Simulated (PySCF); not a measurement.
How long does TPSSh take for SmF2?

SmF2 has 3 atoms, and is taken here with a charge of +1 and with spin multiplicity 1. A run at the TPSSh level (61 basis functions) finished in 2.3 s in PySCF, on 2 threads of an Arm Neoverse V1, building on an earlier run. Every run below took under ten seconds.

Neighbour distances: Sm–F 1.97 Å. Single points with forces, computed with PySCF 2.14.0. Settings: Sm lcecp-1-SVP with ECP51, F def2-SVP (61 functions); density fitting; 5 f electrons in the core, outside the multiplicity; started from an earlier run. Hardware for each run: 2 threads of an Arm Neoverse V1.

Method  Energy (hartree)  HOMO–LUMO gap (eV)  Wall time
BLYP    −234.11673        5.37                2.3 s
TPSSh   −234.14223        6.90                2.3 s

No ratio is drawn from the two times, because of a start from an earlier run.

The TPSSh run was launched with:
    OMP_NUM_THREADS=2 python run.py

Times are wall-clock times, each measured once on a host shared with other jobs, which makes it rough. The results hold for the settings shown, and need not be converged.
